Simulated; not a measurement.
# The cost of calculations on CH10OSi4

CH10OSi4 has 16 atoms, and is taken here as neutral and with spin multiplicity 3, which need not be its ground state. A run at the CCSD(T)/def2-SVP level (150 basis functions) needed 2.5 min, on 2 threads of an Intel Xeon at 2.7 GHz. Every run below took under five minutes.

Neighbour distances include: Si–Si 2.34 Å, Si–O 1.68 to 1.70 Å, Si–C 1.90 Å, Si–H 1.50 to 1.51 Å. Single points, computed with an electronic-structure code. Settings: unrestricted. Hardware for each run: 2 threads of an Intel Xeon at 2.7 GHz.

| Method | Basis | Energy (hartree) | Correlation energy (hartree) | Wall time | Notes |
| --- | --- | --- | --- | --- | --- |
| MP2 | def2-TZVPP (370 functions) | −1275.25543 | −0.86596 | 32 s | 22 frozen orbitals |
| CCSD(T) | def2-SVP (150 functions) | −1274.63061 | −0.79802 | 2.5 min | 22 frozen orbitals |

No cost ratio is given, since the runs differ in settings.

The CCSD(T)/def2-SVP run was launched with `dft run input.yaml --threads 2 --pin off --max-ram 5220MiB --events-out events.jsonl --progress --plain --runs-dir runs`.

Each time is the wall time of a single run on a shared host, where other jobs can slow it. The times of the program are those of a development build of December 2026. Unless noted, its times include a search for a lower state from other starts. Results belong to these settings; their convergence is not shown here.
